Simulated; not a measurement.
# The cost of calculations on C5H4FNS

C5H4FNS (SMILES Fc1cc(S)ccn1) has 12 atoms, and is taken here as neutral and with spin multiplicity 1. A run at the CCSD(T)/def2-SVP level (136 basis functions) finished in 38 s, on 2 threads of an Arm Neoverse V2. Every run below took under a minute.

Neighbour distances include: C–S 1.77 Å, C–F 1.33 Å, C–N 1.31 to 1.34 Å, C–C 1.39 to 1.41 Å. Single points, run with an electronic-structure code. Each run used 2 threads of an Arm Neoverse V2.
- PBE0 (def2-SVPD, 202 functions; also forces): 8.7 s; energy −744.84730 hartree, HOMO–LUMO gap 6.02 eV, dipole 2.75 D
- MP2 (def2-TZVPP, 315 functions; 12 frozen orbitals): 14 s; energy −744.62082 hartree, correlation energy −1.39306 hartree
- CCSD(T) (def2-SVP, 136 functions; 12 frozen orbitals): 38 s; energy −743.88854 hartree, correlation energy −1.19876 hartree

No ratio to PBE0/def2-SVPD is drawn for MP2/def2-TZVPP or CCSD(T)/def2-SVP, since the runs differ in settings.

Another geometry was used too. Neighbour distances include: C–S 1.76 Å, C–F 1.34 Å, C–N 1.31 to 1.33 Å, C–C 1.38 to 1.40 Å. Single point, computed with an electronic-structure code. Settings: def2-SVP (136 functions); no search from other starts. r²SCAN-D4 took 3.3 s on 2 threads of an Arm Neoverse V2. Result: energy −745.13439 hartree, HOMO–LUMO gap 4.57 eV.

The CCSD(T)/def2-SVP run was launched with `dft run input.yaml --threads 2 --pin off --max-ram 5220MiB --events-out events.jsonl --progress --plain --runs-dir runs`.

Times are wall-clock times, each measured once on a host shared with other jobs, which makes it rough. The times of the program are those of a development build of December 2026. Unless noted, its times include a search for a lower state from other starts. The results hold for the settings shown, and need not be converged.
